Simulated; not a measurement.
# C10H16N2NiO2 at 6 levels of theory: results, times and hardware

C10H16N2NiO2 has 31 atoms, and is taken here with a charge of +1 and with spin multiplicity 2. A run at the B2PLYP/def2-TZVP level (575 basis functions) finished in 29 s, on one NVIDIA H100 GPU and 2 threads of an AMD EPYC 7R13 (Zen 3), building on an earlier run. Every run below took under a minute.

Neighbour distances include: Ni–O 1.87 Å, Ni–N 1.84 Å, C–O 1.29 Å, C–N 1.33 Å. Single points, run with an electronic-structure code. Settings: def2-TZVP (575 functions); unrestricted; no search from other starts; density fitting. Each one ran with one NVIDIA H100 GPU and 2 threads of an AMD EPYC 7R13 (Zen 3).

| Method | Energy (hartree) | Wall time | Notes |
| --- | --- | --- | --- |
| PBE-D4 | −2158.13322 | 17 s | started from an earlier run |
| r²SCAN-D4 | −2158.76670 | 19 s | started from an earlier run |
| PBE0-D4 | −2158.11932 | 29 s |  |
| r²SCANh-D4 | −2158.69119 | 24 s | started from an earlier run |
| ωB97X-V | −2158.72700 | 28 s | started from an earlier run |
| B2PLYP | −2158.30753 | 29 s | 19 frozen orbitals; started from an earlier run |

No ratio to PBE-D4 is drawn for the higher levels, because of different settings or a start from an earlier run. ⟨S²⟩ of the unrestricted determinant reaches 1.23, against 0.75 for a pure spin state. A busy host probably lengthened these runs.

The B2PLYP run was launched with `dft run in.yaml --threads 2 --pin off --events-out ev --progress --plain --max-ram 32768MiB --backend cuda --devices 0, --max-vram 18GiB`.

Each time is the wall time of a single run on a host shared with other jobs, which makes it rough. Other jobs may have used the GPU too. The times of the program are those of a development build of December 2026. Results belong to these settings; their convergence is not shown here.
